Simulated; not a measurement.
# The cost of calculations on Ga3H4

Ga3H4 has 7 atoms, and is taken here as neutral and with spin multiplicity 4, which need not be its ground state. A run at the CCSD(T)/def2-SVP level (116 basis functions) needed 27 s, on 4 threads of an Arm Neoverse V2, building on an earlier run. Every run below took under a minute.

Neighbour distances: Ga–Ga 2.71 to 2.72 Å, Ga–H 1.56 to 1.81 Å. Single points, run with an electronic-structure code. Settings: unrestricted; no search from other starts; started from an earlier run. Each one ran with 4 threads of an Arm Neoverse V2.

| Method | Basis | Energy (hartree) | Correlation energy (hartree) | Wall time | Notes |
| --- | --- | --- | --- | --- | --- |
| PBE-D4 | def2-TZVP (168 functions) | −5775.99110 | – | 2.6 s |  |
| r²SCAN-D4 | def2-TZVP (168 functions) | −5776.83387 | – | 7.5 s |  |
| HF | def2-TZVP (168 functions) | −5771.96183 | – | 3.0 s |  |
| HSE06-D4 | def2-TZVP (168 functions) | −5776.10255 | – | 4.5 s |  |
| PBE0-D4 | def2-TZVP (168 functions) | −5776.10425 | – | 4.5 s |  |
| MP2 | def2-TZVP (168 functions) | −5772.62151 | −0.65968 | 3.3 s | 27 frozen orbitals |
| CCSD(T) | def2-SVP (116 functions) | −5771.86967 | −0.65901 | 27 s | 27 frozen orbitals |

No ratio to PBE-D4/def2-TZVP is drawn for the higher levels, because of different settings or a start from an earlier run.

The CCSD(T)/def2-SVP run was launched with `dft run in.yaml --threads 4 --pin off --events-out ev --progress --plain --max-ram 4787MiB`.

Each time is the wall time of a single run on a host shared with other jobs, which makes it rough. The times of the program are those of a development build of December 2026. The results hold for the settings shown, and need not be converged.
